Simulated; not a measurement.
# CH8GaNSi at 2 levels of theory: results, times and hardware

CH8GaNSi (SMILES C[SiH2][GaH][NH2]) has 12 atoms, and is taken here as neutral and with spin multiplicity 3, which need not be its ground state. A run at the RPA@PBE0/def2-TZVPP level (264 basis functions) finished in 52 s, on 4 threads of an Arm Neoverse V1. Every run below took under five minutes.

Neighbour distances include: Ga–Si 2.41 Å, Ga–N 1.82 Å, Si–C 1.88 Å, Ga–H 1.57 Å. Single point, computed with an electronic-structure code. Settings: def2-TZVPP (264 functions); unrestricted. RPA@PBE0 (no frozen orbitals) took 52 s on 4 threads of an Arm Neoverse V1. Result: energy −2310.62594 hartree, correlation energy −1.60248 hartree.

Another geometry was used too. Neighbour distances include: Ga–Si 2.57 Å, Ga–N 1.90 Å, Si–C 2.19 Å, Ga–H 1.32 Å. No bond of normal length joins CH7GaNSi and H, which come within 1.35 Å. The geometry need not be a minimum. Single point with forces, run with an electronic-structure code. Settings: cc-pVTZ-DK (249 functions); unrestricted; density fitting. LC-ωPBE took 88 s on 4 threads of an Arm Neoverse V1. Result: energy −2330.92160 hartree, dipole 3.82 D.

The RPA@PBE0/def2-TZVPP run was launched with `dft run in.yaml --threads 4 --pin off --events-out ev --progress --plain --max-ram 10444MiB`.

Each time is the wall time of a single run on a host shared with other jobs, which makes it rough. The program was a development build of December 2026, and later builds may differ in speed. Unless noted, its times include a search for a lower state from other starts. The results hold for the settings shown, and need not be converged.
